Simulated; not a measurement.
CH4BIn at 2 levels of theory: results, times and hardware

CH4BIn (SMILES [BH][In+][CH3]) has 7 atoms, and is taken here with a charge of +1 and with spin multiplicity 2. A run at the r²SCAN-D4/def2-SVP level (74 basis functions) finished in 5.7 s, on 1 thread of an Arm Neoverse N1.

Neighbour distances: In–C 2.31 Å, In–B 2.39 Å, C–H 1.09 Å, B–H 1.16 Å. Single points, computed with an electronic-structure code. Settings: unrestricted. Each one ran with 1 thread of an Arm Neoverse N1.

Method     Basis                    Energy (hartree)  Wall time  Notes
r²SCAN-D4  def2-SVP (74 functions)  −255.08659        5.7 s      no search from other starts; core potential
HF         STO-3G (41 functions)    −5746.72361       2.8 s

No cost ratio is given, since the runs differ in settings.

The r²SCAN-D4/def2-SVP run was launched with:
    dft run input.yaml --threads 1 --pin off --max-ram 2610MiB --events-out events.jsonl --progress --plain --runs-dir runs

Times are wall-clock times, each measured once on a host shared with other jobs, which makes it rough. The times of the program are those of a development build of December 2026. Unless noted, its times include a search for a lower state from other starts. Results belong to these settings; their convergence is not shown here.
